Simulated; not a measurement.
# Timings for CBCl2: HF and r²SCAN

CBCl2 has 4 atoms, and is taken here with a charge of +1 and with spin multiplicity 1. A run at the r²SCAN-D4/def2-SVP level (64 basis functions) needed 0.80 s, on 1 thread of an Intel Xeon 6975P-C (Granite Rapids). Every run below took under ten seconds.

Neighbour distances: C–Cl 1.49 Å, B–Cl 1.54 Å. No bond of normal length joins CCl and BCl, which come within 2.72 Å. Single points, computed with an electronic-structure code. Hardware for each run: 1 thread of an Intel Xeon 6975P-C (Granite Rapids).
- r²SCAN-D4 (def2-SVP, 64 functions; no search from other starts): 0.80 s; energy −982.36183 hartree, HOMO–LUMO gap 1.81 eV
- HF (STO-3G, 28 functions): 0.12 s; energy −970.30214 hartree

No ratio is drawn from the two times, since the runs differ in settings.

The r²SCAN-D4/def2-SVP run was launched with `dft run input.yaml --threads 1 --pin off --max-ram 2610MiB --events-out events.jsonl --progress --plain --runs-dir runs`.

Each time is the wall time of a single run on a host shared with other jobs, which makes it rough. The program was a development build of December 2026, and later builds may differ in speed. Unless noted, its times include a search for a lower state from other starts. Results belong to these settings; their convergence is not shown here.
